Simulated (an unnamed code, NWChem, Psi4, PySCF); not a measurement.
How long does CCSD(T) take for KF?

KF (SMILES [F][K]) has 2 atoms, and is taken here as neutral and with spin multiplicity 1.

Neighbour distances: K–F 2.19 Å. Single points, run with the unnamed code.

Method               Basis                       Energy (hartree)  Correlation energy (hartree)  HOMO–LUMO gap (eV)  Wall time  Hardware                                                Notes
PBE                  aug-pcseg-1 (56 functions)  −699.43630        –                             –                   2.2 s      1 thread, Intel Xeon at 2.5 GHz (Skylake/Cascade Lake)
PBEsol               aug-pcseg-1 (56 functions)  −698.35150        –                             –                   1.8 s      1 thread, Intel Xeon at 2.5 GHz (Skylake/Cascade Lake)
B97M-V               aug-pcseg-1 (56 functions)  −699.53107        –                             –                   7.8 s      1 thread, Intel Xeon at 2.5 GHz (Skylake/Cascade Lake)
r²SCAN               def2-TZVPP (64 functions)   −699.77991        –                             3.89                6.0 s      1 thread, Arm Neoverse V1
HF                   def2-TZVP (64 functions)    −698.67343        –                             –                   0.55 s     1 thread, Intel Xeon at 2.5 GHz (Skylake/Cascade Lake)
B3LYP                aug-pcseg-1 (56 functions)  −699.76099        –                             –                   2.2 s      1 thread, Intel Xeon at 2.5 GHz (Skylake/Cascade Lake)
ωB97M-V              aug-pcseg-1 (56 functions)  −699.68334        –                             –                   8.4 s      1 thread, Intel Xeon at 2.5 GHz (Skylake/Cascade Lake)
ωB97X-V              aug-pcseg-1 (56 functions)  −699.62297        –                             –                   8.7 s      1 thread, Intel Xeon at 2.5 GHz (Skylake/Cascade Lake)
B2PLYP               aug-pcseg-1 (56 functions)  −699.50545        –                             –                   4.5 s      1 thread, Intel Xeon at 2.5 GHz (Skylake/Cascade Lake)  6 frozen orbitals
MP2                  aug-pcseg-1 (56 functions)  −698.86740        −0.33716                      –                   1.1 s      1 thread, Intel Xeon at 2.5 GHz (Skylake/Cascade Lake)  6 frozen orbitals
RPA@PBE              aug-pcseg-1 (56 functions)  −699.00625        −0.49409                      –                   3.9 s      1 thread, Intel Xeon at 2.5 GHz (Skylake/Cascade Lake)  6 frozen orbitals
FIC-NEVPT4(SD)(4,5)  pcseg-1 (38 functions)      −698.85401        –                             –                   1.8 s      1 thread, Arm Neoverse V1                               density fitting
CCSD(T)              aug-pcseg-1 (56 functions)  −698.88398        −0.35374                      –                   1.9 s      1 thread, Intel Xeon at 2.5 GHz (Skylake/Cascade Lake)  6 frozen orbitals
CCSDT                STO-3G (18 functions)       −691.10633        −0.07381                      –                   0.46 s     1 thread, Arm Neoverse V1                               6 frozen orbitals
CCSDT(Q)             STO-3G (18 functions)       −691.11045        −0.07793                      –                   0.79 s     1 thread, Arm Neoverse V1                               6 frozen orbitals
CCSDTQ               STO-3G (18 functions)       −691.10734        −0.07482                      –                   12 s       1 thread, Arm Neoverse V1                               6 frozen orbitals
full CI              STO-3G (18 functions)       −691.10733        –                             –                   0.91 s     1 thread, Arm Neoverse V1                               6 frozen orbitals

At the same numerical settings on the same kind of machine, B2PLYP/aug-pcseg-1 took about 2.0 times as long as PBE/aug-pcseg-1, MP2/aug-pcseg-1 about 0.47 times and RPA@PBE/aug-pcseg-1 about 1.7 times. A ratio under one can come from fewer iterations or a quieter host. No ratio to PBE/aug-pcseg-1 is drawn for some of the others, since the runs differ in hardware or settings. MP2/aug-pcseg-1 gives 95 % of the correlation energy of CCSD(T)/aug-pcseg-1. The T1 diagnostic reaches 0.053, so coupled cluster is less dependable here than usual.

The geometry is the same as above. Single points, computed with PySCF 2.14.0.

Method       Basis                  Energy (hartree)  Correlation energy (hartree)  HOMO–LUMO gap (eV)  Dipole (D)  Hardware                   Notes
PBE          STO-3G (18 functions)  −691.79779        –                             1.05                3.56        1 thread, Arm Neoverse V1
r²SCAN       STO-3G (18 functions)  −692.06957        –                             1.43                4.13        1 thread, Arm Neoverse V1
HF           STO-3G (18 functions)  −691.03252        –                             9.06                6.23        1 thread, Arm Neoverse V2
PBE0         STO-3G (18 functions)  −691.87407        –                             3.31                4.40        1 thread, Arm Neoverse V1
B2PLYP       STO-3G (18 functions)  −691.82817        –                             –                   –           1 thread, Arm Neoverse V1  6 frozen orbitals
MP2          STO-3G (18 functions)  −691.08225        −0.04973                      –                   –           1 thread, Arm Neoverse V1  6 frozen orbitals
CISD         STO-3G (18 functions)  −691.09752        −0.06500                      –                   –           1 thread, Arm Neoverse V1  6 frozen orbitals
G₀W₀@r2SCAN  pc-0 (23 functions)    –                 –                             4.25                –           1 thread, Arm Neoverse V1
CCSD(T)      STO-3G (18 functions)  −691.10861        −0.07609                      –                   –           1 thread, Arm Neoverse V1  6 frozen orbitals
CCSDT(Q)     STO-3G (18 functions)  −691.11045        −0.07793                      –                   –           1 thread, Arm Neoverse V1  6 frozen orbitals

No ratio to PBE/STO-3G is drawn for the higher levels, because of different settings or a very short run. The GW gap is that between quasiparticle levels. CCSDT(Q)/STO-3G lies 1.84 millihartree below CCSD(T)/STO-3G. The T1 diagnostic reaches 0.053, so coupled cluster is less dependable here than usual.

The geometry is the same as above. Single points, computed with NWChem 7.3.0. Settings: def2-TZVPP (64 functions). Each one ran with 1 thread of an Intel Xeon Platinum 8488C (Sapphire Rapids).

Method   Energy (hartree)  Correlation energy (hartree)  HOMO–LUMO gap (eV)  Dipole (D)  Notes
PBE      −699.54590        –                             2.99                8.19        also forces
r²SCAN   −699.77991        –                             3.89                8.50        also forces
HF       −698.67344        –                             –                   9.02        also forces
PBE0     −699.58948        –                             5.23                8.54        also forces
B2PLYP   −699.65694        –                             –                   –           6 frozen orbitals
MP2      −699.10441        −0.43097                      –                   –           6 frozen orbitals; also forces
MP3      −699.10920        −0.43575                      –                   –           6 frozen orbitals
CCSD(T)  −699.12178        −0.44834                      –                   –           6 frozen orbitals

MP2 gives 96 % of the correlation energy of CCSD(T).

The geometry is the same as above. Single points, computed with Psi4 1.11. Settings: def2-TZVPP (64 functions).

Method      Energy (hartree)  Correlation energy (hartree)  HOMO–LUMO gap (eV)  Dipole (D)  Hardware                                             Notes
PBE         −699.54590        –                             2.99                8.19        1 thread, Intel Xeon 6975P-C (Granite Rapids)        also forces
r²SCAN      −699.77992        –                             3.89                8.50        1 thread, Intel Xeon 6975P-C (Granite Rapids)        also forces
HF          −698.67344        –                             11.16               9.02        1 thread, Intel Xeon 6975P-C (Granite Rapids)
PBE0        −699.58948        –                             5.23                8.54        1 thread, Intel Xeon 6975P-C (Granite Rapids)
DSD-PBEP86  −699.36733        –                             –                   –           1 thread, Intel Xeon Platinum 8259CL (Cascade Lake)  6 frozen orbitals; density fitting for correlation
MP2         −699.10441        −0.43097                      –                   –           1 thread, Intel Xeon 6975P-C (Granite Rapids)        6 frozen orbitals
MP3         −699.10920        −0.43575                      –                   –           1 thread, Intel Xeon Platinum 8259CL (Cascade Lake)  6 frozen orbitals
CCSD(T)     −699.12178        −0.44834                      –                   –           1 thread, Intel Xeon 6975P-C (Granite Rapids)        6 frozen orbitals

No ratio to PBE is drawn for the higher levels, since the runs differ in hardware or settings. MP2 gives 96 % of the correlation energy of CCSD(T). A busy host probably lengthened the run of CCSD(T).

The CCSD(T)/def2-TZVPP (NWChem) run was launched with:
    nwchem fk.nw > fk.out

Each time is the wall time of a single run on a shared host, where other jobs can slow it. The times of the unnamed code are those of a development build of December 2026. Unless noted, its times include a search for a lower state from other starts. Results belong to these settings; their convergence is not shown here.
